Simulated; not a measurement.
# C3HCa at 2 levels of theory: results, times and hardware

C3HCa (SMILES [C]1[CH]2[C][Ca]12) has 5 atoms, and is taken here as neutral and with spin multiplicity 2. A run at the r²SCAN-D4/def2-SVP level (71 basis functions) finished in 51 s, on 1 thread of an Intel Xeon at 2.5 GHz (Skylake/Cascade Lake). Every run below took under a minute.

Neighbour distances: Ca–C 2.29 to 2.87 Å, C–C 1.36 Å, C–H 1.08 Å. Single points, computed with an electronic-structure code. Settings: unrestricted. Each run used 1 thread of an Intel Xeon at 2.5 GHz (Skylake/Cascade Lake).
- r²SCAN-D4 (def2-SVP, 71 functions; no search from other starts): 51 s; energy −792.00199 hartree
- HF (STO-3G, 29 functions): 13 s; energy −782.49371 hartree

No ratio is drawn from the two times, since the runs differ in settings. ⟨S²⟩ of the unrestricted determinant reaches 1.64, against 0.75 for a pure spin state. A busy host probably lengthened the runs of r²SCAN-D4/def2-SVP and HF/STO-3G.

The r²SCAN-D4/def2-SVP run was launched with `dft run input.yaml --threads 1 --pin off --max-ram 2610MiB --events-out events.jsonl --progress --plain --runs-dir runs`.

Times are wall-clock times, each measured once on a shared host, where other jobs can slow it. The times of the program are those of a development build of December 2026. Unless noted, its times include a search for a lower state from other starts. The results hold for the settings shown, and need not be converged.
